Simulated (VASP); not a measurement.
# Au (Im-3m) in VASP: a series of runs

Au is run at these levels: PBEsol; tasks: elastic constants.

All numbers are computed with VASP 6.6.1; they aren't measurements. Logs are shortened: lines on timing, memory, paths and dates and some standing lists are left out, and cuts for length are marked.

## 1. The cell of the first run

Symmetry: Im-3m, No. 229, cubic system. The conventional cell has a = 3.185 Å, b = 3.185 Å, c = 3.185 Å, α = 90.00°, β = 90.00°, γ = 90.00°. Au (site symmetry m-3m) has 14 Au at 2.76 to 3.19 Å within 3.6 Å.

This isn't the form of Au at room conditions, which is fcc.

## 2. Elastic constants, PBEsol

INCAR reads:

```
  PREC = Accurate
  ENCUT = 500
  EDIFF = 1E-8
  ISMEAR = -1
  SIGMA = 0.15
  LREAL = False
  LASPH = True
  NELM = 120
  ALGO = Normal
  ISIF = 3
  LWAVE = False
  LCHARG = True
  GGA = PS
  NBANDS = 12
  IBRION = 6
  NFREE = 2
  POTIM = 0.015
  NSW = 1
  GGA_COMPAT = False
```

KPOINTS reads:

```
Automatic mesh
0
Gamma
  20 20 20
```

POSCAR reads:

```
Au
1.0
   -1.5925402462      1.5925402462      1.5925402462
    1.5925402462     -1.5925402462      1.5925402462
    1.5925402462      1.5925402462     -1.5925402462
Au
1
Direct
    0.0000000000      0.0000000000      0.0000000000
```

Potentials or basis: VASP PAW PBE potentials, release 64 (Au).

Command:

```sh
cat potpaw_PBE.64/Au/POTCAR > POTCAR
mpirun -np 1 vasp_std > vasp.out
```

OUTCAR:

```text
PREC = Accurate
   ENCUT = 500
   EDIFF = 1E-8
   ISMEAR = -1
   LREAL = False
   LASPH = True
   NELM = 120
   ISIF = 3
   GGA = PS
   IBRION = 6
   NFREE = 2
   POTIM = 0.015
   NSW = 1

 ion  position               nearest neighbor table
   1  0.000  0.000  0.000-

  LATTYP: Found a body centered cubic cell.
 ALAT       =     3.1850804924

  Lattice vectors:

 A1 = (  -1.5925402462,   1.5925402462,   1.5925402462)
 A2 = (   1.5925402462,  -1.5925402462,   1.5925402462)
 A3 = (   1.5925402462,   1.5925402462,  -1.5925402462)

Analysis of symmetry for initial positions (statically):
=====================================================================
 Subroutine PRICEL returns:
 Original cell was already a primitive cell.

 Routine SETGRP: Setting up the symmetry group for a
 body centered cubic supercell.

 Subroutine GETGRP returns: Found 48 space group operations
 (whereof 48 operations were pure point group operations)
 out of a pool of 48 trial point group operations.

The static configuration has the point symmetry O_h .

Analysis of symmetry for dynamics (positions and initial velocities):
=====================================================================
 Subroutine PRICEL returns:
 Original cell was already a primitive cell.

 Routine SETGRP: Setting up the symmetry group for a
 body centered cubic supercell.

 Subroutine GETGRP returns: Found 48 space group operations
 (whereof 48 operations were pure point group operations)
 out of a pool of 48 trial point group operations.

The dynamic configuration has the point symmetry O_h .

 Subroutine INISYM returns: Found 48 space group operations
 (whereof 48 operations are pure point group operations),
 and found     1 'primitive' translations

----------------------------------------------------------------------------------------

                                     Primitive cell

  volume of cell :      16.1559

  direct lattice vectors                    reciprocal lattice vectors
    -1.592540246  1.592540246  1.592540246     0.000000000  0.313963808  0.313963808
     1.592540246 -1.592540246  1.592540246     0.313963808  0.000000000  0.313963808
     1.592540246  1.592540246 -1.592540246     0.313963808  0.313963808  0.000000000

  length of vectors
     2.758360620  2.758360620  2.758360620     0.444011875  0.444011875  0.444011875

  position of ions in fractional coordinates (direct lattice)
     0.000000000  0.000000000  0.000000000

  ion indices of the primitive-cell ions
   primitive index   ion index
                 1           1

----------------------------------------------------------------------------------------

 KPOINTS: Automatic mesh

Automatic generation of k-mesh.
 Grid dimensions read from file:
 generate k-points for:   20   20   20

 Generating k-lattice:

  Cartesian coordinates                     Fractional coordinates (reciprocal lattice)
     0.000000000  0.015698190  0.015698190     0.050000000  0.000000000  0.000000000
     0.015698190  0.000000000  0.015698190     0.000000000  0.050000000  0.000000000
     0.015698190  0.015698190  0.000000000     0.000000000  0.000000000  0.050000000

  Length of vectors
     0.022200594  0.022200594  0.022200594

  Shift w.r.t. Gamma in fractional coordinates (k-lattice)
     0.000000000  0.000000000  0.000000000

 Subroutine IBZKPT returns following result:
 ===========================================

 Found    256 irreducible k-points:

 Following reciprocal coordinates:
            Coordinates               Weight
  0.000000  0.000000  0.000000      1.000000
  0.050000  0.000000  0.000000     12.000000
  0.100000  0.000000  0.000000     12.000000
  0.150000  0.000000  0.000000     12.000000
  0.200000  0.000000  0.000000     12.000000
  0.250000  0.000000  0.000000     12.000000
[... 16 lines left out ...]
  0.200000  0.100000  0.000000     48.000000
  0.250000  0.100000  0.000000     48.000000
 [... further k-points ...]
   k-points           NKPTS =    256   k-points in BZ     NKDIM =    256   number of bands    NBANDS=     12
   number of dos      NEDOS =    301   number of ions     NIONS =      1
   total plane-waves  NPLWV =   8000
   dimension x,y,z NGX =    20 NGY =   20 NGZ =   20
   dimension x,y,z NGXF=    40 NGYF=   40 NGZF=   40
   ions per type =               1
[... 21 lines left out ...]
   TEBEG  =    0.0;   TEEND  =   0.0 temperature during run
   PSTRESS=    0.0 pullay stress
   NELECT =      11.0000    total number of electrons
   NUPDOWN=      -1.0000    fix difference up-down
   EMIN   =  10.00;   EMAX   =-10.00  energy-range for DOS
   EFERMI =   0.00;   METHOD = LEGACY
   ISMEAR =    -1;   SIGMA  =   0.15  broadening in eV -4-tet -1-fermi 0-gaus
   EFERMI_NEDOS =   21; number of points for ismear=-14 and -15
   IALGO  =     38    algorithm
   IMIX   =      4    mixing-type and parameters
     AMIX     =   0.40;   BMIX     =  1.00
     AMIX_MAG =   1.60;   BMIX_MAG =  1.00
  volume/ion in A,a.u.               =      16.16       109.03
  Fermi-wavevector in a.u.,A,eV,Ry     =   1.440219  2.721620 28.221637  2.074232
  Thomas-Fermi vector in A             =   2.558988
   LORBIT       =      0    0 simple, 1 ext, 2 COOP (PROOUT), +10 PAW based schemes
   GGA     = PS    functional components
   LHFCALC =     F    Hartree Fock is set to
   AEXX    =    0.0000 exact exchange contribution
   IVDW    =     0    specifies the selected vdW correction
   LEPSILON=     F    determine dielectric tensor
   LRPA    =     F    only Hartree local field effects (RPA)
 finite differences with symmetry
 non-spin polarized calculation
  energy-cutoff  :      500.00
  volume of cell :       16.16
 maximum number of plane-waves:       421
   NGX =  9   NGY =  9   NGZ =  9

--------------------------------------- Ionic step        1  -------------------------------------------

 number of electron      11.0000001 magnetization

 Free energy of the ion-electron system (eV)
  ---------------------------------------------------
  ext. energy  EPLUGINS =         0.00000000
  ---------------------------------------------------
  free energy    TOTEN  =        -3.88456899 eV

  energy without entropy =       -3.86646507  energy(sigma->0) =       -3.87551703

------------------------ aborting loop because EDIFF is reached ----------------------------------------

  FORCE on cell =-STRESS in cart. coord.  units (eV):
  Direction    XX          YY          ZZ          XY          YZ          ZX
  --------------------------------------------------------------------------------------
  -------------------------------------------------------------------------------------
  Total        1.0739665      1.0739665      1.0739665     -0.0000000     -0.0000000      0.0000000
  in kB      106.5050231    106.5050231    106.5050231     -0.0000000     -0.0000000      0.0000000
  external PRESSURE =     106.5050231 kB  Pullay stress =       0.0000000 kB
[... 86 lines left out ...]
  FREE ENERGIE OF THE ION-ELECTRON SYSTEM (eV)
  ---------------------------------------------------
  free  energy   TOTEN  =        -3.8658094307 eV

  energy  without entropy=       -3.8480261151  energy(sigma->0) =       -3.85691777

 E-fermi :   9.9316     XC(G=0): -13.1162

 val. band max:        9.9291899431   @ k =  -0.4000   0.4000   0.2000
 cond. band min:       9.9870460085   @ k =   0.4000   0.1000   0.0000
 fundamental gap:      0.0578560654
 Fermi energy:         9.9316394615

 k-point     1 :       0.0000    0.0000    0.0000
  band No.  band energies     occupation
      1      -0.3907      2.00000
      2       4.8209      2.00000
      3       4.8209      2.00000
      4       4.9248      2.00000
      5       6.8662      2.00000
      6       6.9898      2.00000
      7      26.2547      0.00000
      8      26.5232      0.00000
      9      26.5232      0.00000
     10      34.6023      0.00000
     11      35.1624      0.00000
     12      35.3310      0.00000
[... 333 lines left out ...]
      1       2.2840      2.00000
      2       4.1370      2.00000
      3       4.9746      2.00000
      4       6.5161      2.00000
      5       7.0716      2.00000
      6       7.5550      2.00000
      7      20.2068      0.00000
      8      23.7526      0.00000
      9      26.0913      0.00000
     10      29.6674      0.00000
     11      32.9308      0.00000
     12      33.5264      0.00000

 [... further k-points ...]

[... ionic steps 4 to 12 ...]

--------------------------------------- Ionic step       13  -------------------------------------------

 number of electron      11.0000001 magnetization

------------------------ aborting loop because EDIFF is reached ----------------------------------------
[... 65 lines left out ...]
--------------------------------------- Ionic step       15  -------------------------------------------

 number of electron      11.0000001 magnetization

 Free energy of the ion-electron system (eV)
  ---------------------------------------------------
  ext. energy  EPLUGINS =         0.00000000
  ---------------------------------------------------
  free energy    TOTEN  =        -3.88456856 eV

  energy without entropy =       -3.86646464  energy(sigma->0) =       -3.87551660

 E-fermi :  10.1946     XC(G=0): -13.2054

 val. band max:       10.1225504861   @ k =  -0.3000   0.4500   0.1000
 cond. band min:      10.2685880540   @ k =   0.4000   0.1000   0.0000
 fundamental gap:      0.1460375679
 Fermi energy:        10.1945879800

 k-point     1 :       0.0000    0.0000    0.0000
  band No.  band energies     occupation
      1      -0.2940      2.00000
      2       5.0271      2.00000
      3       5.0271      2.00000
      4       5.0271      2.00000
      5       7.1527      2.00000
      6       7.1527      2.00000
      7      26.6892      0.00000
      8      26.6892      0.00000
      9      26.6892      0.00000
     10      35.5166      0.00000
     11      35.5166      0.00000
     12      35.5166      0.00000
[... 373 lines left out ...]
  FREE ENERGIE OF THE ION-ELECTRON SYSTEM (eV)
  ---------------------------------------------------
  free  energy   TOTEN  =        -3.8845685626 eV

  energy  without entropy=       -3.8664646370  energy(sigma->0) =       -3.87551660

 INTERNAL STRAIN TENSORS FROM STRAINED CELLS
 ============================================

 INTERNAL STRAIN TENSOR FOR ION    1 for displacements in x,y,z  (eV/Angst):
          X           Y           Z          XY          YZ          ZX
  --------------------------------------------------------------------------------
  x     0.00000     0.00000    -0.00000    -0.00000     0.00000    -0.00000
  y     0.00000    -0.00000     0.00000     0.00000     0.00000    -0.00000
  z    -0.00000     0.00000     0.00000     0.00000     0.00000     0.00000

 INTERNAL STRAIN TENSORS FROM DISPLACED ATOMS
 ============================================

 INTERNAL STRAIN TENSOR FOR ION    1 for displacements in x,y,z  (eV/Angst):
          X           Y           Z          XY          YZ          ZX
  --------------------------------------------------------------------------------
  x     0.00000     0.00000     0.00000     0.00000     0.00000     0.00000
  y     0.00000     0.00000     0.00000     0.00000     0.00000     0.00000
  z     0.00000     0.00000     0.00000     0.00000     0.00000     0.00000

 Eigenvectors and eigenvalues of the dynamical matrix
 ----------------------------------------------------

   1 f/i=    0.000000 THz     0.000000 2PiTHz    0.000000 cm-1     0.000000 meV
             X         Y         Z           dx          dy          dz
      0.000000  0.000000  0.000000     0.919145   -0.393919    0.000000

   2 f/i=    0.000000 THz     0.000000 2PiTHz    0.000000 cm-1     0.000000 meV
             X         Y         Z           dx          dy          dz
      0.000000  0.000000  0.000000    -0.393919   -0.919145    0.000000

   3 f/i=    0.000000 THz     0.000000 2PiTHz    0.000000 cm-1     0.000000 meV
             X         Y         Z           dx          dy          dz
      0.000000  0.000000  0.000000     0.000000    0.000000    1.000000

--------------------------------------------------------------------------------------------------------

 ELASTIC MODULI CONTR FROM IONIC RELAXATION (kBar)
 Direction    XX          YY          ZZ          XY          YZ          ZX
 --------------------------------------------------------------------------------
 XX           0.0000      0.0000      0.0000      0.0000      0.0000      0.0000
 YY           0.0000      0.0000      0.0000      0.0000      0.0000      0.0000
 ZZ           0.0000      0.0000      0.0000      0.0000      0.0000      0.0000
 XY           0.0000      0.0000      0.0000      0.0000      0.0000      0.0000
 YZ           0.0000      0.0000      0.0000      0.0000      0.0000      0.0000
 ZX           0.0000      0.0000      0.0000      0.0000      0.0000      0.0000
 --------------------------------------------------------------------------------

 TOTAL ELASTIC MODULI (kBar)
 Direction    XX          YY          ZZ          XY          YZ          ZX
 --------------------------------------------------------------------------------
 XX        2158.2339   2243.5386   2243.5386     -0.0000      0.0000     -0.0000
 YY        2243.5386   2158.2339   2243.5386     -0.0000      0.0000      0.0000
 ZZ        2243.5386   2243.5386   2158.2339     -0.0000     -0.0000      0.0000
 XY          -0.0000     -0.0000     -0.0000   1022.0551      0.0000      0.0000
 YZ           0.0000      0.0000     -0.0000      0.0000   1022.0551      0.0000
 ZX          -0.0000      0.0000      0.0000      0.0000      0.0000   1022.0551
 --------------------------------------------------------------------------------
```

Run time: 30 min. Hardware: 1 thread of Oxide Virtual Turin-like, shared host; peak memory 0.66 GiB.

What came out:

```
Elastic constants C11, C12, C44 : 226, 235, 102 GPa
Voigt bulk modulus              : 232 GPa
```

Elastic tensor in Voigt notation (GPa, in the Cartesian axes of the cell as first typed):
```
226 235 235   0   0   0
235 226 235   0   0   0
235 235 226   0   0   0
  0   0   0 102   0   0
  0   0   0   0 102   0
  0   0   0   0   0 102
```

Clamped-ion elastic tensor (GPa):
```
226 235 235   0   0   0
235 226 235   0   0   0
235 235 226   0   0   0
  0   0   0 102   0   0
  0   0   0   0 102   0
  0   0   0   0   0 102
```

Note on the elastic constants: the cell is under a pressure of 10.7 GPa, the mean of the first three numbers on OUTCAR's first "in kB" line. With IBRION = 6, VASP's tables follow a convention in which the nine constants of the upper-left block (C11, C12, …, C33) lack the cell's pressure, while stability, moduli and sound speeds follow from the slopes of stress against strain, which include it. So 10.7 GPa was added to those nine, and the others, such as C44, are unchanged. That makes C11 226 GPa in place of 216, and the Voigt bulk modulus 232 GPa in place of 222. The table in the OUTCAR excerpt is as VASP printed it.

Caveat: the cell is under stress, which shifts elastic constants; the elastic tensor has a negative eigenvalue, so either the cell is unstable as it stands or the mesh is too thin; the PAW data sets were made with another functional, which shifts forces and pressure a little; spin-orbit coupling is left out, which moves the levels of the heavy elements.

## 3. Elastic constants, PBEsol

This run uses another cell than the first one, of 16.61 Å³/atom.

INCAR reads:

```
PREC = Accurate ; ENCUT = 500
EDIFF = 1E-8 ; ISMEAR = -1
SIGMA = 0.15 ; LREAL = False
LASPH = True ; NELM = 120
ALGO = Normal ; ISIF = 3
LWAVE = False ; LCHARG = False
GGA = PS ; IBRION = 6
NFREE = 2 ; POTIM = 0.015
NSW = 1 ; GGA_COMPAT = False
```

KPOINTS reads:

```
regular mesh
0
Gamma
  20 20 20
```

POSCAR reads:

```
Au
1.0
   -1.6072969642      1.6072969642      1.6072969642
    1.6072969642     -1.6072969642      1.6072969642
    1.6072969642      1.6072969642     -1.6072969642
Au
1
Direct
    0.0000000000      0.0000000000      0.0000000000
```

Potentials or basis: VASP PAW PBE potentials, release 64 (Au).

Command:

```sh
cat potpaw_PBE.64/Au/POTCAR > POTCAR
mpirun -np 1 vasp_std > vasp.out
```

Wall time 23 min (1 thread of Oxide Virtual Turin-like, shared host); peak memory 0.59 GiB.

It converged, with:

| Property | Result |
| --- | --- |
| Elastic constants C11, C12, C44 | 193, 202, 87 GPa |
| Voigt bulk modulus | 199 GPa |

Elastic tensor in Voigt notation (GPa, in the Cartesian axes of the cell as first typed):
```
193 202 202   0   0   0
202 193 202   0   0   0
202 202 193   0   0   0
  0   0   0  87   0   0
  0   0   0   0  87   0
  0   0   0   0   0  87
```

Clamped-ion elastic tensor (GPa):
```
193 202 202   0   0   0
202 193 202   0   0   0
202 202 193   0   0   0
  0   0   0  87   0   0
  0   0   0   0  87   0
  0   0   0   0   0  87
```

Note on the elastic constants: here the cell is under a pressure of 4.7 GPa, so 4.7 GPa was added to the nine constants of the upper-left block (C11, C12, …, C33). That makes C11 193 GPa in place of 189, and the Voigt bulk modulus 199 GPa in place of 195.

Caveat: the cell is under stress, which shifts elastic constants; the elastic tensor has a negative eigenvalue, so either the cell is unstable as it stands or the mesh is too thin; the PAW data sets were made with another functional, which shifts forces and pressure a little; spin-orbit coupling is left out, which moves the levels of the heavy elements.
